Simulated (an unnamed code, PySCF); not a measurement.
# What r²SCAN cost for C3H3BrF2O

C3H3BrF2O (SMILES FC1OCC1(F)Br) has 10 atoms, and is taken here as neutral and with spin multiplicity 1. An NMR calculation at the PBE0/pcSseg-1 level (158 basis functions) finished in PySCF, on 1 thread of an Arm Neoverse N1.

Neighbour distances include: C–Br 1.94 Å, C–F 1.34 to 1.36 Å, C–O 1.40 to 1.43 Å, C–C 1.53 to 1.54 Å. Single points, computed with the unnamed code. Hardware for each run: 4 threads of an Arm Neoverse V2.

| Method | Basis | Energy (hartree) | Wall time | Notes |
| --- | --- | --- | --- | --- |
| r²SCAN-D4 | def2-SVP (131 functions) | −2964.33876 | 1.9 s | no search from other starts |
| HF | STO-3G (51 functions) | −2928.53074 | 0.18 s |  |

Neighbour distances include: C–Br 1.94 Å, C–F 1.34 to 1.36 Å, C–O 1.40 to 1.43 Å, C–C 1.53 to 1.54 Å. NMR calculation with field gradients, run with PySCF 2.14.0 (with in-house routines). Settings: pcSseg-1 (158 functions); density fitting; PBE0. Result: mean C shielding 77.0 ppm, mean H shielding 26.09 ppm, HOMO–LUMO gap 7.84 eV.

The r²SCAN-D4/def2-SVP run was launched with `dft run input.yaml --threads 4 --pin off --max-ram 7830MiB --events-out events.jsonl --progress --plain --runs-dir runs`.

Times are wall-clock times, each measured once on a shared host, where other jobs can slow it. The times of the unnamed code are those of a development build of December 2026. Unless noted, its times include a search for a lower state from other starts. The results hold for the settings shown, and need not be converged.
